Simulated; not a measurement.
# What LDA and CCSD(T) cost for C2H5FGe

C2H5FGe (SMILES F[CH]1[CH2][GeH2]1) has 9 atoms, and is taken here as neutral and with spin multiplicity 1. A run at the CCSD(T)/def2-TZVPP level (211 basis functions) needed 92 s, on 4 threads of an Arm Neoverse V2.

Neighbour distances include: Ge–C 1.95 to 1.96 Å, C–F 1.37 Å, C–C 1.51 Å, Ge–H 1.52 Å. Single points, run with an electronic-structure code. Hardware for each run: 4 threads of an Arm Neoverse V2.

| Method | Basis | Energy (hartree) | Correlation energy (hartree) | HOMO–LUMO gap (eV) | Dipole (D) | Wall time | Notes |
| --- | --- | --- | --- | --- | --- | --- | --- |
| LDA | def2-TZVPP (211 functions) | −2251.53896 | – | 4.92 | – | 1.1 s |  |
| BLYP-D4 | def2-TZVPP (211 functions) | −2256.09045 | – | 4.89 | – | 1.6 s |  |
| B97M-V | def2-TZVPP (211 functions) | −2255.65306 | – | 5.32 | – | 7.0 s |  |
| r²SCAN-D4 | def2-TZVPP (211 functions) | −2255.97736 | – | 5.39 | 1.57 | 3.9 s | also forces |
| HSE06-D4 | def2-TZVPP (211 functions) | −2255.61684 | – | 6.10 | – | 2.6 s |  |
| PBE0-D4 | def2-TZVPP (211 functions) | −2255.62554 | – | 6.87 | – | 2.3 s |  |
| r²SCANh-D4 | def2-TZVPP (211 functions) | −2255.96025 | – | 6.10 | – | 4.1 s |  |
| PBE-QIDH | def2-TZVPP (211 functions) | −2255.26770 | – | – | – | 4.3 s | 12 frozen orbitals |
| MP2 | def2-QZVPP (410 functions) | −2254.65515 | −1.15751 | – | – | 17 s | 12 frozen orbitals |
| RPA@PBE | def2-TZVPP (211 functions) | −2254.72760 | −1.34039 | – | – | 3.8 s | 12 frozen orbitals |
| CCSD(T) | def2-TZVPP (211 functions) | −2254.35183 | −0.90423 | – | – | 92 s | 12 frozen orbitals |

At the same numerical settings on the same kind of machine, PBE-QIDH/def2-TZVPP took about 3.9 times as long as LDA/def2-TZVPP, RPA@PBE/def2-TZVPP about 3.4 times and CCSD(T)/def2-TZVPP about 82 times. No ratio to LDA/def2-TZVPP is drawn for r²SCAN-D4/def2-TZVPP or MP2/def2-QZVPP, since the runs differ in settings.

The CCSD(T)/def2-TZVPP run was launched with `dft run in.yaml --threads 4 --pin off --events-out ev --progress --plain --max-ram 10444MiB`.

Times are wall-clock times, each measured once on a shared host, where other jobs can slow it. The times of the program are those of a development build of December 2026. Unless noted, its times include a search for a lower state from other starts. Results belong to these settings; their convergence is not shown here.
